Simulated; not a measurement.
What r²SCAN and HSE06 cost for Be5Zn3Se8

The system is a periodic cell of composition Be5Zn3Se8. A run at the HSE06 level (128 atoms, 1×1×1 k mesh) needed 2.1 min, on one NVIDIA GB200 GPU and 8 threads of an Arm Neoverse V2. Every run below took under five minutes.

Cell: 128 atoms, space group P1, edges of 15.045 Å, angles of 60°, 18.81 Å³ per atom. Single points with forces, populations and analysis of states, run with an electronic-structure code. Settings: a 1×1×1 k mesh; no spin polarisation. Each run used one NVIDIA GB200 GPU and 8 threads of an Arm Neoverse V2.

Method  Basis        Gap (eV)  Largest force (eV/Å)  Wall time
r²SCAN  PAW, 500 eV  3.00      0.100                 9.8 s
HSE06   PAW, 420 eV  3.45      0.197                 2.1 min

No cost ratio is given, since the runs differ in settings.

The HSE06 run was launched with:
    dft run in.yaml --threads 8 --pin off --max-ram 118750MiB --runs-dir r --events-out ev --progress --plain --backend cuda --devices 0, --max-vram 170GiB

Times are wall-clock times, each measured once on a shared host, where other jobs can slow it. Other jobs may have used the GPU too. The program was a development build of December 2026, and later builds may differ in speed. Gaps are read on the k mesh, which can miss the band edges. Results belong to these settings; their convergence is not shown here.
